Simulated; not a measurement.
# The cost of calculations on C4H4F2Ge

C4H4F2Ge (SMILES FC1=[CH][GeH2][C](F)=C1) has 11 atoms, and is taken here as neutral and with spin multiplicity 1. A run at the CCSD(T)/def2-SVP level (136 basis functions) took 26 s, on 4 threads of an Arm Neoverse V2. Every run below took under a minute.

Neighbour distances include: Ge–C 1.94 to 1.98 Å, C–F 1.33 to 1.34 Å, C–C 1.34 to 1.48 Å, Ge–H 1.54 Å. Single points, run with an electronic-structure code. Hardware for each run: 4 threads of an Arm Neoverse V2.
- MP2 (def2-TZVPP, 290 functions; 15 frozen orbitals): 6.9 s; energy −2429.49179 hartree, correlation energy −1.36671 hartree
- CCSD(T) (def2-SVP, 136 functions; 15 frozen orbitals): 26 s; energy −2428.61064 hartree, correlation energy −1.17335 hartree

No ratio is drawn from the two times, since the runs differ in settings.

Another geometry was used too. Neighbour distances include: Ge–C 1.94 to 1.96 Å, C–F 1.34 Å, C–C 1.33 to 1.46 Å, Ge–H 1.50 Å. Single point, run with an electronic-structure code. Settings: def2-SVP (136 functions); no search from other starts. r²SCAN-D4 took 1.7 s on 4 threads of an Arm Neoverse V2. Result: energy −2430.75087 hartree.

The CCSD(T)/def2-SVP run was launched with `dft run input.yaml --threads 4 --pin off --max-ram 7830MiB --events-out events.jsonl --progress --plain --runs-dir runs`.

Times are wall-clock times, each measured once on a shared host, where other jobs can slow it. The times of the program are those of a development build of December 2026. Unless noted, its times include a search for a lower state from other starts. Results belong to these settings; their convergence is not shown here.
